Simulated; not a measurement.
What PBE and r²SCAN cost for Mg2Si3

The system is a crystal of composition Mg2Si3. A run at the r²SCAN level (5 atoms, 12×12×4 k mesh) needed 18 s, on 1 thread of an Arm Neoverse V1.

Cell: 5 atoms, space group P-3m1, edges of 3.684, 3.684 and 8.530 Å, angles of 90°, 90° and 120°, 20.05 Å³ per atom. Single points with forces and stress, run with an electronic-structure code. Settings: a 12×12×4 k mesh; no spin polarisation. Each run used 1 thread of an Arm Neoverse V1.

Method  Basis        Gap (eV)  Pressure (GPa)  Largest force (eV/Å)  Wall time  Notes
PBE     PAW, 420 eV  none      0.0             0.002                 68 s       also bands on a path, DOS, Bader charges, populations and fields on a grid
r²SCAN  PAW, 500 eV  none      −0.9            0.200                 18 s

No cost ratio is given, since the runs differ in settings.

The r²SCAN run was launched with:
    dft run input.yaml --threads 1 --pin off --max-ram 2560MiB --backend cpu --events-out ev --progress --plain --runs-dir out

Each time is the wall time of a single run on a shared host, where other jobs can slow it. The times of the program are those of a development build of December 2026. The results hold for the settings shown, and need not be converged.
